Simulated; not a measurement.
# How long does r²SCAN take for CsAuBr3?

The system is a crystal of composition CsAuBr3. A run at the r²SCAN level (5 atoms, 4×4×4 k mesh) needed 9.2 s, on 1 thread of an Arm Neoverse V1. Every run below took under five minutes.

Cell: 5 atoms, space group Pm-3m, edges of 5.473 Å, angles of 90°, 32.78 Å³ per atom. Single points with forces and stress, run with an electronic-structure code. Settings: no spin polarisation.

| Method | Basis | k mesh | Gap (eV) | Pressure (GPa) | Wall time | Hardware | Notes |
| --- | --- | --- | --- | --- | --- | --- | --- |
| LDA | PAW, 420 eV | 6×6×6 | none | −4.0 | 14 s | 2 threads, Intel Xeon 6975P-C (Granite Rapids) | also Bader charges and fields on a grid |
| PBE | PAW, 420 eV | 5×5×5 | none | −0.1 | 1.9 s | 2 threads, Arm Neoverse V1 |  |
| r²SCAN | PAW, 500 eV | 4×4×4 | none | −1.0 | 9.2 s | 1 thread, Arm Neoverse V1 |  |

No ratio to PBE is drawn for r²SCAN, since the runs differ in hardware and settings.

The starting cell is the same as above. Relaxation of cell and atoms, computed with an electronic-structure code. Settings: plane waves to 500 eV with PAW; an 8×8×8 k mesh; no spin polarisation. r²SCAN took 94 s on 1 thread of an Arm Neoverse V1. Result: relaxed volume 31.62 Å³/atom, no gap.

The r²SCAN (single point) run was launched with `dft run input.yaml --threads 1 --pin off --max-ram 2560MiB --backend cpu --events-out ev --progress --plain --runs-dir out`.

Each time is the wall time of a single run on a shared host, where other jobs can slow it. The program was a development build of December 2026, and later builds may differ in speed. The results hold for the settings shown, and need not be converged.
